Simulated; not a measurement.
# What PBE and r²SCAN cost for CuAl5

The system is a periodic cell of composition CuAl5. A run at the r²SCAN level (6 atoms, 16×16×4 k mesh) took 2.0 min, on 4 threads of an Arm Neoverse V2. Every run below took under five minutes.

Cell: 6 atoms, edges of 2.848, 2.848 and 13.481 Å, angles of 96.3°, 96.3° and 60°, 15.65 Å³ per atom. Single points with forces, stress, bands on a path, DOS, Bader charges and populations, computed with an electronic-structure code. Settings: a 16×16×4 k mesh; no spin polarisation. Each one ran with 4 threads of an Arm Neoverse V2.

| Method | Basis | Gap (eV) | Pressure (GPa) | Largest force (eV/Å) | Wall time | Notes |
| --- | --- | --- | --- | --- | --- | --- |
| PBE | PAW, 420 eV | none | 0.0 | 0.004 | 65 s | also fields on a grid |
| r²SCAN | PAW, 500 eV | none | −3.2 | 0.052 | 2.0 min |  |

No ratio is drawn from the two times, since the runs differ in settings.

The r²SCAN run was launched with `dft run input.yaml --threads 4 --pin off --max-ram 8192MiB --backend cpu --events-out ev --progress --plain --runs-dir out`.

Times are wall-clock times, each measured once on a host shared with other jobs, which makes it rough. The program was a development build of December 2026, and later builds may differ in speed. The results hold for the settings shown, and need not be converged.
